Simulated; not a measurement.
# The cost of calculations on YPbF6

The system is a crystal of composition YPbF6. A run at the r²SCAN level (8 atoms, 8×8×8 k mesh) finished in 34 s, on 4 threads of an Arm Neoverse V2. Every run below took under a minute.

Cell: 8 atoms, space group Fm-3m, edges of 6.293 Å, angles of 60°, 22.03 Å³ per atom. Single points with forces and stress, run with an electronic-structure code. Settings: no spin polarisation. Hardware for each run: 4 threads of an Arm Neoverse V2.
- PBE (plane waves to 420 eV with PAW; 4×4×4 mesh): 1.1 s; no gap, pressure 0.0 GPa, largest force 0.005 eV/Å
- r²SCAN (plane waves to 500 eV with PAW; 8×8×8 mesh; also bands on a path, DOS, Bader charges and populations): 34 s; no gap, pressure −1.8 GPa, largest force 0.138 eV/Å

No ratio is drawn from the two times, since the runs differ in settings.

The r²SCAN run was launched with `dft run input.yaml --threads 4 --pin off --max-ram 8192MiB --backend cpu --events-out ev --progress --plain --runs-dir out`.

Each time is the wall time of a single run on a host shared with other jobs, which makes it rough. The times of the program are those of a development build of December 2026. The results hold for the settings shown, and need not be converged.
